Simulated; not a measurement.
# The cost of calculations on Si18N23HSe

The system is a supercell of composition Si18N23HSe with a charge of +1 per cell. A run at the HSE06 level (43 atoms, 1×1×1 shifted k mesh) needed 33 s, on one NVIDIA H100 GPU and 2 threads of an AMD EPYC 7R13 (Zen 3). Every run below took under a minute.

Cell: 43 atoms, edges of 7.625, 7.625 and 8.731 Å, angles of 90°, 90° and 120°, 10.22 Å³ per atom. Single point with forces, populations and analysis of states, run with an electronic-structure code. Settings: plane waves to 420 eV with PAW; a 1×1×1 shifted k mesh; spin-polarised; symmetry off. HSE06 took 33 s on one NVIDIA H100 GPU and 2 threads of an AMD EPYC 7R13 (Zen 3). Result: gap 3.97 eV, largest force 0.348 eV/Å, net moment 1.00 μB.

Starting cell: 43 atoms, edges of 7.625, 7.625 and 8.731 Å, angles of 90°, 90° and 120°, 10.22 Å³ per atom. Its atoms' positions may differ from those above. Relaxation of the atoms, computed with an electronic-structure code. Further output: populations and fields on a grid. Settings: plane waves to 420 eV with PAW; a 1×1×1 shifted k mesh; spin-polarised; symmetry off. PBEsol took 36 s on one NVIDIA H100 GPU and 2 threads of an AMD EPYC 7R13 (Zen 3). Result: gap 2.14 eV, net moment 1.00 μB.

The HSE06 run was launched with `dft run in.yaml --threads 2 --pin off --max-ram 30400MiB --runs-dir r --events-out ev --progress --plain --backend cuda --devices 0, --max-vram 18GiB`.

Times are wall-clock times, each measured once on a host shared with other jobs, which makes it rough. Other jobs may have used the GPU too. The times of the program are those of a development build of December 2026. With spin, its times can include a search for a lower state. Gaps lie between the cell's highest filled and lowest empty level on the k mesh. The 1×1×1 mesh is coarse, and a denser one would cost more. Results belong to these settings; their convergence is not shown here.
